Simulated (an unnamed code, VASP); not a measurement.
# Timings for LaYH6: PBEsol and r²SCAN

The system is a crystal of composition LaYH6. A relaxation of cell and atoms at the r²SCAN+rVV10 level (8 atoms, 6×6×6 k mesh) needed 14 min in VASP, with 1 MPI rank on an AMD EPYC (Zen 5).

Starting cell: 8 atoms, space group Pm-3, edges of 4.248 Å, angles of 90°, 9.58 Å³ per atom. Relaxation of cell and atoms, computed with VASP 6.6.1. Settings: plane waves to 550 eV with PAW (H, La, Y_sv); a 6×6×6 k mesh; no spin polarisation. r²SCAN+rVV10 took 14 min with 1 MPI rank on an AMD EPYC (Zen 5). Result: relaxed volume 9.81 Å³/atom, gap 1.04 eV.

The time of r²SCAN+rVV10 includes a first relaxation with PBE, which took 2.3 min.

Starting cell: 8 atoms, space group R-3, edges of 4.741 Å, angles of 98°, 12.89 Å³ per atom. Relaxation of cell and atoms, computed with the unnamed code. Settings: plane waves to 420 eV with PAW; a 4×4×4 k mesh; no spin polarisation; PBEsol. Result: relaxed volume 9.58 Å³/atom, gap 0.42 eV.

Each step of the r²SCAN+rVV10 run was launched with `mpirun -np 1 vasp_std > vasp.out`.

Times are wall-clock times, each measured once on a host shared with other jobs, which makes it rough. The unnamed code was a development build of December 2026. Gaps are read on the k mesh, which can miss the band edges. The results hold for the settings shown, and need not be converged.
